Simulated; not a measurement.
# Timings for C2H9BO2: r²SCAN, CCSD(T) and more

C2H9BO2 (SMILES C[BH2-][OH+]CO) has 14 atoms, and is taken here as neutral and with spin multiplicity 1. A run at the CCSD(T)/def2-SVP level (115 basis functions) needed 5.7 s, on 2 threads of an Intel Xeon 6975P-C (Granite Rapids). Every run below took under ten seconds.

Neighbour distances include: C–O 1.37 to 1.44 Å, B–O 1.67 Å, B–C 1.60 Å, O–H 0.96 to 0.97 Å. Single points, computed with an electronic-structure code. Hardware for each run: 2 threads of an Intel Xeon 6975P-C (Granite Rapids).
- MP2 (def2-TZVPP, 281 functions; 5 frozen orbitals): 4.2 s; energy −256.43484 hartree, correlation energy −0.96556 hartree
- CCSD(T) (def2-SVP, 115 functions; 5 frozen orbitals): 5.7 s; energy −256.01627 hartree, correlation energy −0.84740 hartree

No ratio is drawn from the two times, since the runs differ in settings.

Another geometry was used too. Neighbour distances include: C–O 1.38 to 1.42 Å, B–O 1.70 Å, B–C 1.62 Å, O–H 0.97 Å. Single point, run with an electronic-structure code. Settings: def2-SVP (115 functions); no search from other starts. r²SCAN-D4 took 0.96 s on 2 threads of an Intel Xeon 6975P-C (Granite Rapids). Result: energy −256.56115 hartree, HOMO–LUMO gap 7.33 eV.

The CCSD(T)/def2-SVP run was launched with `dft run input.yaml --threads 2 --pin off --max-ram 5220MiB --events-out events.jsonl --progress --plain --runs-dir runs`.

Times are wall-clock times, each measured once on a host shared with other jobs, which makes it rough. The program was a development build of December 2026, and later builds may differ in speed. Unless noted, its times include a search for a lower state from other starts. Results belong to these settings; their convergence is not shown here.
